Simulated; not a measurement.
# C3H7ClOSi2: results and run times by method

C3H7ClOSi2 (SMILES Cl[SiH]1OC=CC[SiH2]1) has 14 atoms, and is taken here as neutral and with spin multiplicity 1. A run at the CCSD(T)/def2-SVP level (145 basis functions) finished in 22 s, on 4 threads of an Arm Neoverse V2. Every run below took under a minute.

Neighbour distances include: Si–Cl 2.09 Å, Si–Si 2.32 Å, Si–O 1.68 Å, Si–C 1.90 Å. Single points, computed with an electronic-structure code. Each run used 4 threads of an Arm Neoverse V2.
- MP2 (def2-TZVPP, 348 functions; 19 frozen orbitals): 9.6 s; energy −1231.23572 hartree, correlation energy −1.14456 hartree
- CCSD(T) (def2-SVP, 145 functions; 19 frozen orbitals): 22 s; energy −1230.50634 hartree, correlation energy −1.00339 hartree

No ratio is drawn from the two times, since the runs differ in settings.

Another geometry was used too. Neighbour distances include: Si–Cl 2.02 Å, Si–Si 2.30 Å, Si–O 1.64 Å, Si–C 1.92 Å. Single point, run with an electronic-structure code. Settings: def2-SVP (145 functions); no search from other starts. r²SCAN-D4 took 2.1 s on 4 threads of an Arm Neoverse V2. Result: energy −1232.34486 hartree.

The CCSD(T)/def2-SVP run was launched with `dft run input.yaml --threads 4 --pin off --max-ram 7830MiB --events-out events.jsonl --progress --plain --runs-dir runs`.

Times are wall-clock times, each measured once on a host shared with other jobs, which makes it rough. The times of the program are those of a development build of December 2026. Unless noted, its times include a search for a lower state from other starts. Results belong to these settings; their convergence is not shown here.
